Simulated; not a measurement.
# What PBE and PBE0 cost for C10H18F4

C10H18F4 has 32 atoms, and is taken here with a charge of +1 and with spin multiplicity 2. A run at the PBE0-D4/def2-SVP level (286 basis functions) needed 22 s, on 4 threads of an Arm Neoverse V2, building on an earlier run.

Neighbour distances: C–F 1.36 to 1.38 Å, C–C 1.50 to 1.57 Å, C–H 1.10 to 1.11 Å. Single points, run with an electronic-structure code. Settings: def2-SVP (286 functions); unrestricted; no search from other starts; started from an earlier run. Hardware for each run: 4 threads of an Arm Neoverse V2.

| Method | Energy (hartree) | Wall time |
| --- | --- | --- |
| PBE-D4 | −789.46297 | 14 s |
| PBE0-D4 | −789.50567 | 22 s |

No cost ratio is given, because of a start from an earlier run.

Neighbour distances at the start: C–F 1.39 to 1.40 Å, C–C 1.51 to 1.52 Å, C–H 1.10 to 1.11 Å. Geometry optimisation, computed with an electronic-structure code. Settings: def2-SVP (286 functions); unrestricted; no search from other starts. r²SCAN-D4 took 2.5 min on 4 threads of an Arm Neoverse V2. Result: energy −789.94150 hartree.

The PBE0-D4 run was launched with `dft run in.yaml --threads 4 --pin off --events-out ev --progress --plain --max-ram 6963MiB`.

Times are wall-clock times, each measured once on a shared host, where other jobs can slow it. The times of the program are those of a development build of December 2026. The results hold for the settings shown, and need not be converged.
